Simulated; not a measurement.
# The cost of calculations on BeF2

BeF2 has 3 atoms, and is taken here with a charge of −1 and with spin multiplicity 4, which need not be its ground state. A run at the CCSD(T)/def2-TZVPPD level (102 basis functions) finished in 5.0 s, on 4 threads of an Arm Neoverse V1, building on an earlier run. Every run below took under ten seconds.

Neighbour distances: Be–F 1.60 Å. Single points, computed with an electronic-structure code. Settings: unrestricted; no search from other starts. Each one ran with 4 threads of an Arm Neoverse V1.

| Method | Basis | Energy (hartree) | Correlation energy (hartree) | Wall time | Notes |
| --- | --- | --- | --- | --- | --- |
| LDA | def2-TZVPD (102 functions) | −212.94997 | – | 0.40 s | started from an earlier run |
| PBE-D4 | def2-TZVPD (102 functions) | −214.21889 | – | 0.75 s | started from an earlier run |
| r²SCAN-D4 | def2-TZVPD (102 functions) | −214.34195 | – | 1.4 s | started from an earlier run |
| HF | STO-3G (15 functions) | −210.21642 | – | 0.10 s |  |
| B3LYP-D4 | def2-TZVPD (102 functions) | −214.43518 | – | 0.85 s | started from an earlier run |
| r²SCANh-D4 | def2-TZVPD (102 functions) | −214.32561 | – | 1.4 s | started from an earlier run |
| ωB97M-V | def2-TZVPD (102 functions) | −214.34793 | – | 5.5 s | started from an earlier run |
| B2PLYP | def2-TZVPD (102 functions) | −214.29857 | – | 1.4 s | 2 frozen orbitals; started from an earlier run |
| MP2 | def2-TZVPD (102 functions) | −214.03006 | −0.53377 | 0.55 s | 2 frozen orbitals; started from an earlier run |
| RPA@PBE | def2-TZVPD (102 functions) | −214.36455 | −0.91460 | 1.0 s | 2 frozen orbitals; started from an earlier run |
| CCSD(T) | def2-TZVPPD (102 functions) | −214.07884 | −0.58255 | 5.0 s | 2 frozen orbitals; started from an earlier run |

No ratio to PBE-D4/def2-TZVPD is drawn for the higher levels, because of different settings or a start from an earlier run. The highest filled level lies above zero in at least one run, where the extra charge is then held only by the finite basis. The T1 diagnostic reaches 0.064, so coupled cluster is less dependable here than usual.

The CCSD(T)/def2-TZVPPD run was launched with `dft run in.yaml --threads 4 --pin off --events-out ev --progress --plain --max-ram 3916MiB`.

Times are wall-clock times, each measured once on a shared host, where other jobs can slow it. The times of the program are those of a development build of December 2026. The results hold for the settings shown, and need not be converged.
